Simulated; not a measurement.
# B4N4H16: results and run times by method

B4N4H16 has 24 atoms, and is taken here as neutral and with spin multiplicity 1. A run at the CCSD(T)/def2-SVP level (192 basis functions) needed 2.8 min, on 4 threads of an Arm Neoverse V1, building on an earlier run. Every run below took under five minutes.

Neighbour distances: B–N 1.59 to 1.60 Å, N–H 1.02 to 1.03 Å, B–H 1.22 to 1.23 Å. Single points, computed with an electronic-structure code. Settings: no search from other starts. Each run used 4 threads of an Arm Neoverse V1.

| Method | Basis | Energy (hartree) | Correlation energy (hartree) | HOMO–LUMO gap (eV) | Wall time | Notes |
| --- | --- | --- | --- | --- | --- | --- |
| LDA | def2-TZVP (344 functions) | −325.33591 | – | 6.15 | 3.8 s | started from an earlier run |
| PBE-D4 | def2-TZVP (344 functions) | −327.90951 | – | 6.37 | 6.5 s | started from an earlier run |
| r²SCAN-D4 | def2-TZVP (344 functions) | −328.16158 | – | 7.19 | 14 s | started from an earlier run; also forces |
| HF | def2-TZVP (344 functions) | −326.13760 | – | 14.57 | 5.5 s | started from an earlier run |
| B3LYP-D4 | 6-31G (104 functions) | −328.19801 | – | 8.98 | 2.4 s |  |
| PBE0-D4 | def2-TZVP (344 functions) | −327.96742 | – | 8.53 | 11 s | started from an earlier run |
| ωB97X-V | def2-TZVP (344 functions) | −328.27268 | – | 12.86 | 25 s | started from an earlier run |
| MP2 | def2-TZVP (344 functions) | −327.47955 | −1.34195 | – | 12 s | 8 frozen orbitals; started from an earlier run |
| RPA@PBE | def2-TZVP (344 functions) | −328.29946 | −2.24104 | – | 21 s | 8 frozen orbitals; started from an earlier run |
| CCSD(T) | def2-SVP (192 functions) | −327.05073 | −1.26210 | – | 2.8 min | 8 frozen orbitals; started from an earlier run |

No ratio to PBE-D4/def2-TZVP is drawn for the higher levels, because of different settings or a start from an earlier run.

The CCSD(T)/def2-SVP run was launched with `dft run in.yaml --threads 4 --pin off --events-out ev --progress --plain --max-ram 4787MiB`.

Each time is the wall time of a single run on a host shared with other jobs, which makes it rough. The program was a development build of December 2026, and later builds may differ in speed. Results belong to these settings; their convergence is not shown here.
